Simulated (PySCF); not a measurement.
# C2H4NO at 2 levels of theory: results, times and hardware

C2H4NO (SMILES [CH2]C(N)=O) has 8 atoms, and is taken here as neutral and with spin multiplicity 2. A run at the M06-2X/def2-TZVP level (148 basis functions) needed 18 s in PySCF, on 1 thread of an Arm Neoverse V2. Every run below took under a minute.

Neighbour distances include: C–O 1.21 Å, C–N 1.37 Å, C–C 1.46 Å, N–H 0.99 Å. Single point, computed with PySCF 2.14.0. Settings: 6-31G (44 functions); unrestricted. CCSD(T) took 9.6 s on 1 thread of an Intel Xeon 6975P-C (Granite Rapids). Result: energy −207.67947 hartree, correlation energy −0.42002 hartree.

Another geometry was used too. Neighbour distances include: C–O 1.22 Å, C–N 1.37 Å, C–C 1.46 Å, N–H 1.01 Å. Single point, computed with PySCF 2.14.0 (with in-house routines). Settings: def2-TZVP (148 functions); unrestricted; density fitting. M06-2X took 18 s on 1 thread of an Arm Neoverse V2. Result: energy −208.54458 hartree, dipole 4.01 D.

The CCSD(T)/6-31G run was launched with `OMP_NUM_THREADS=1 python job.py`.

Each time is the wall time of a single run on a shared host, where other jobs can slow it. Results belong to these settings; their convergence is not shown here.
